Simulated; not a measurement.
# What PBE and CCSDT(Q) cost for Si2O

Si2O has 3 atoms, and is taken here as neutral and with spin multiplicity 5, which need not be its ground state. A run at the CCSDT(Q)/cc-pVTZ level (98 basis functions) finished in 81 s, on one NVIDIA H100 GPU and 2 threads of an AMD EPYC 7R13 (Zen 3). Every run below took under five minutes.

Neighbour distances: Si–O 1.64 Å. Single points, computed with an electronic-structure code. Settings: cc-pVTZ (98 functions).

| Method | Energy (hartree) | Correlation energy (hartree) | Dipole (D) | Wall time | Hardware | Notes |
| --- | --- | --- | --- | --- | --- | --- |
| PBE | −653.70018 | – | – | 6.0 s | 1 × NVIDIA H100 + 2 threads, AMD EPYC 7R13 (Zen 3) | unrestricted |
| r²SCAN | −653.98487 | – | 0.69 | 7.5 s | 1 × NVIDIA H100 + 2 threads, AMD EPYC 7R13 (Zen 3) | unrestricted; also forces |
| HF | −652.66135 | – | – | 5.5 s | 1 thread, AMD EPYC 7R13 (Zen 3) | unrestricted |
| B3LYP | −654.09808 | – | – | 2.5 s | 1 × NVIDIA H100 + 2 threads, AMD EPYC 7R13 (Zen 3) | unrestricted |
| HSE06 | −653.72753 | – | – | 6.5 s | 1 × NVIDIA H100 + 2 threads, AMD EPYC 7R13 (Zen 3) | unrestricted |
| PBE0 | −653.74297 | – | 0.36 | 2.1 s | 1 × NVIDIA H100 + 2 threads, AMD EPYC 7R13 (Zen 3) | unrestricted; also forces |
| B2PLYP | −653.77834 | – | – | 1.8 s | 1 × NVIDIA H100 + 2 threads, AMD EPYC 7R13 (Zen 3) | 11 frozen orbitals; unrestricted |
| RPA@PBE | −653.23890 | −0.67834 | – | 11 s | 1 × NVIDIA H100 + 2 threads, AMD EPYC 7R13 (Zen 3) | 11 frozen orbitals; unrestricted |
| CCSD(T) | −653.04565 | −0.39057 | – | 11 s | 1 × NVIDIA H100 + 2 threads, AMD EPYC 7R13 (Zen 3) | 11 frozen orbitals; restricted open-shell; also forces |
| CCSDT(Q) | −653.05147 | −0.39638 | – | 81 s | 1 × NVIDIA H100 + 2 threads, AMD EPYC 7R13 (Zen 3) | 11 frozen orbitals; restricted open-shell |

No ratio to PBE is drawn for the higher levels, because of different settings or searches for a lower state. CCSDT(Q) lies 5.82 millihartree below CCSD(T). The T1 diagnostic reaches 0.056, so coupled cluster is less dependable here than usual.

The CCSDT(Q) run was launched with `dft run in.yaml --threads 2 --pin off --events-out ev --progress --plain --max-ram 15360MiB --backend cuda --devices 0, --max-vram 18GiB`.

Each time is the wall time of a single run on a host shared with other jobs, which makes it rough. Other jobs may have used the GPU too. The times of the program are those of a development build of December 2026. Unless noted, its times include a search for a lower state from other starts. Results belong to these settings; their convergence is not shown here.
